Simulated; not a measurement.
# Timings for C2H8AlSi: HF and r²SCAN

C2H8AlSi (SMILES [CH3][AlH][SiH+]C) has 12 atoms, and is taken here with a charge of +1 and with spin multiplicity 1. A run at the r²SCAN-D4/def2-SVP level (104 basis functions) finished in 1.9 s, on 2 threads of an Arm Neoverse V1. Every run below took under ten seconds.

Neighbour distances include: Al–Si 2.53 Å, Si–C 1.90 Å, Al–C 1.96 Å, Si–H 1.48 Å. Single points, computed with an electronic-structure code. Hardware for each run: 2 threads of an Arm Neoverse V1.

| Method | Basis | Energy (hartree) | Wall time | Notes |
| --- | --- | --- | --- | --- |
| r²SCAN-D4 | def2-SVP (104 functions) | −612.30610 | 1.9 s | no search from other starts |
| HF | STO-3G (36 functions) | −603.93262 | 0.14 s |  |

No cost ratio is given, since the runs differ in settings.

The r²SCAN-D4/def2-SVP run was launched with `dft run input.yaml --threads 2 --pin off --max-ram 4350MiB --events-out events.jsonl --progress --plain --runs-dir runs`.

Times are wall-clock times, each measured once on a host shared with other jobs, which makes it rough. The program was a development build of December 2026, and later builds may differ in speed. Unless noted, its times include a search for a lower state from other starts. Results belong to these settings; their convergence is not shown here.
